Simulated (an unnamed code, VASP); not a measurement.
# How long does r²SCAN take for HfCuO3?

The system is a crystal of composition HfCuO3. A run at the r²SCAN level (5 atoms, 9×9×9 k mesh) took 4.4 min in VASP, with 1 MPI rank on an AMD EPYC (Zen 3).

Starting cell: 5 atoms, space group Pm-3m, edges of 3.818 Å, angles of 90°, 11.13 Å³ per atom. Relaxation of cell and atoms, computed with the unnamed code. Further output: populations. Settings: plane waves to 420 eV with PAW; a 4×4×4 k mesh; spin-polarised; PBE. Result: relaxed volume 10.47 Å³/atom, no gap.

Another cell: 5 atoms, space group Pm-3m, edges of 3.748 Å, angles of 90°, 10.53 Å³ per atom. Single point with fields on a grid, computed with VASP 6.6.1. Settings: plane waves to 660 eV with PAW (Cu, Hf_pv, O); a 9×9×9 k mesh; no spin polarisation. r²SCAN took 4.4 min with 1 MPI rank on an AMD EPYC (Zen 3). Result: no gap, pressure −9.3 GPa.

The time of r²SCAN includes a first step with PBE, which took 72 s.

Each step of the r²SCAN run was launched with `mpirun -np 1 vasp_std > vasp.out`.

Times are wall-clock times, each measured once on a shared host, where other jobs can slow it. The unnamed code was a development build of December 2026. Some runs may not have reached the lowest state. Results belong to these settings; their convergence is not shown here.
